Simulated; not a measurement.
# How long does CCSD(T) take for C2H6BClSi?

C2H6BClSi (SMILES CC1[SiH2]B1Cl) has 11 atoms, and is taken here as neutral and with spin multiplicity 1. A run at the CCSD(T)/def2-TZVPP level (261 basis functions) needed 2.1 min, on 4 threads of an Arm Neoverse V2.

Neighbour distances include: B–Cl 1.73 Å, Si–C 2.00 Å, B–Si 1.92 Å, C–C 1.51 Å. Single points, run with an electronic-structure code. Each one ran with 4 threads of an Arm Neoverse V2.

| Method | Basis | Energy (hartree) | Correlation energy (hartree) | HOMO–LUMO gap (eV) | Dipole (D) | Wall time | Notes |
| --- | --- | --- | --- | --- | --- | --- | --- |
| PBE-D4 | def2-TZVPP (261 functions) | −853.92390 | – | 3.29 | 1.54 | 2.5 s | also forces |
| r²SCAN-D4 | def2-TZVPP (261 functions) | −854.28399 | – | 3.70 | 1.61 | 4.8 s | also forces |
| PBE0-D4 | def2-TZVPP (261 functions) | −854.00630 | – | 5.24 | – | 3.0 s |  |
| ωB97M-V | def2-TZVPP (261 functions) | −854.30039 | – | 9.28 | 1.56 | 12 s | also forces |
| ωB97X-V | def2-TZVPP (261 functions) | −854.26062 | – | 9.61 | – | 8.0 s |  |
| B2PLYP | def2-TZVPP (261 functions) | −854.04807 | – | – | – | 5.5 s | 13 frozen orbitals |
| MP2 | def2-QZVPP (491 functions) | −853.20893 | −0.80923 | – | – | 21 s | 13 frozen orbitals |
| CCSD(T) | def2-TZVPP (261 functions) | −853.21969 | −0.84595 | – | – | 2.1 min | 13 frozen orbitals |

With matching settings and hardware, r²SCAN-D4/def2-TZVPP took about 1.9 times as long as PBE-D4/def2-TZVPP, and ωB97M-V/def2-TZVPP about 4.6 times. No ratio to PBE-D4/def2-TZVPP is drawn for the other higher levels, since the runs differ in settings.

The CCSD(T)/def2-TZVPP run was launched with `dft run in.yaml --threads 4 --pin off --events-out ev --progress --plain --max-ram 10444MiB`.

Each time is the wall time of a single run on a shared host, where other jobs can slow it. The times of the program are those of a development build of December 2026. Unless noted, its times include a search for a lower state from other starts. The results hold for the settings shown, and need not be converged.
